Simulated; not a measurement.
# C4H8Be: results and run times by method

C4H8Be has 13 atoms, and is taken here as neutral and with spin multiplicity 1. A run at the r²SCAN-D4/def2-SVP level (105 basis functions) took 2.3 s, on 2 threads of an Arm Neoverse V2. Every run below took under ten seconds.

Neighbour distances: C–C 1.50 Å, Be–C 1.54 Å, C–H 1.08 Å. No bond of normal length joins CH2Be and C3H6, which come within 2.75 Å. Single points, run with an electronic-structure code. Each run used 2 threads of an Arm Neoverse V2.
- r²SCAN-D4 (def2-SVP, 105 functions; no search from other starts): 2.3 s; energy −171.54149 hartree
- HF (STO-3G, 33 functions): 0.24 s; energy −168.46212 hartree

No cost ratio is given, since the runs differ in settings.

The r²SCAN-D4/def2-SVP run was launched with `dft run input.yaml --threads 2 --pin off --max-ram 4350MiB --events-out events.jsonl --progress --plain --runs-dir runs`.

Each time is the wall time of a single run on a host shared with other jobs, which makes it rough. The program was a development build of December 2026, and later builds may differ in speed. Unless noted, its times include a search for a lower state from other starts. Results belong to these settings; their convergence is not shown here.
